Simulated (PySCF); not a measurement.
# CeN4H12: results and run times by method

CeN4H12 has 17 atoms, and is taken here with a charge of +3 and with spin multiplicity 1. A run at the ωB97X level (149 basis functions) needed 12 s in PySCF, on 4 threads of an Arm Neoverse V2, building on an earlier run. Every run below took under a minute.

Neighbour distances: Ce–N 2.58 Å, N–H 1.04 Å. Single points with forces, run with PySCF 2.14.0. Settings: Ce lcecp-1-SVP with ECP47, N def2-SVP, H def2-SVP (149 functions); density fitting; one f electron in the core, outside the multiplicity; started from an earlier run. Each run used 4 threads of an Arm Neoverse V2.

| Method | Energy (hartree) | HOMO–LUMO gap (eV) | Wall time |
| --- | --- | --- | --- |
| BLYP | −257.27776 | 5.86 | 8.6 s |
| revPBE | −257.38348 | 5.99 | 8.6 s |
| r²SCAN | −257.28988 | 6.53 | 15 s |
| ωB97X | −257.35687 | 12.96 | 12 s |

No ratio to BLYP is drawn for r²SCAN or ωB97X, because of a start from an earlier run.

The ωB97X run was launched with `OMP_NUM_THREADS=4 python run.py`.

Each time is the wall time of a single run on a host shared with other jobs, which makes it rough. The results hold for the settings shown, and need not be converged.
